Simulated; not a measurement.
What LDA and CCSD(T) cost for Si2H3SCl

Si2H3SCl (SMILES Cl[SiH]1[SiH2]S1) has 7 atoms, and is taken here as neutral and with spin multiplicity 1. A run at the CCSD(T)/def2-TZVPP level (210 basis functions) finished in 1.9 min, on 2 threads of an Arm Neoverse N1. Every run below took under five minutes.

Neighbour distances: Si–Cl 2.05 Å, Si–S 2.13 to 2.17 Å, Si–Si 2.24 Å, Si–H 1.48 Å. Single points, run with an electronic-structure code. Each run used 2 threads of an Arm Neoverse N1.

Method      Basis                       Energy (hartree)  Correlation energy (hartree)  HOMO–LUMO gap (eV)  Dipole (D)  Wall time  Notes
LDA         def2-TZVPP (210 functions)  −1434.12142       –                             4.60                –           2.5 s
BLYP-D4     def2-TZVPP (210 functions)  −1439.30575       –                             4.68                –           4.7 s
B97M-V      def2-TZVPP (210 functions)  −1438.94388       –                             5.19                –           21 s
r²SCAN-D4   def2-TZVPP (210 functions)  −1439.20165       –                             5.22                1.52        12 s       also forces
HSE06-D4    def2-TZVPP (210 functions)  −1438.75394       –                             5.84                –           8.5 s
PBE0-D4     def2-TZVPP (210 functions)  −1438.78249       –                             6.60                –           7.5 s
r²SCAN0-D4  def2-TZVPP (210 functions)  −1439.18654       –                             6.91                –           14 s
PBE-QIDH    def2-TZVPP (210 functions)  −1438.43398       –                             –                   –           12 s       20 frozen orbitals
MP2         def2-QZVPP (370 functions)  −1437.45730       −0.65013                      –                   –           35 s       20 frozen orbitals
RPA@PBE     def2-TZVPP (210 functions)  −1437.74611       −1.03889                      –                   –           9.5 s      20 frozen orbitals
CCSD(T)     def2-TZVPP (210 functions)  −1437.44629       −0.68055                      –                   –           1.9 min    20 frozen orbitals

At the same numerical settings on the same kind of machine, PBE-QIDH/def2-TZVPP took about 4.8 times as long as LDA/def2-TZVPP, RPA@PBE/def2-TZVPP about 3.8 times and CCSD(T)/def2-TZVPP about 45 times. No ratio to LDA/def2-TZVPP is drawn for r²SCAN-D4/def2-TZVPP or MP2/def2-QZVPP, since the runs differ in settings.

The CCSD(T)/def2-TZVPP run was launched with:
    dft run in.yaml --threads 2 --pin off --events-out ev --progress --plain --max-ram 4352MiB

Each time is the wall time of a single run on a shared host, where other jobs can slow it. The program was a development build of December 2026, and later builds may differ in speed. Unless noted, its times include a search for a lower state from other starts. The results hold for the settings shown, and need not be converged.
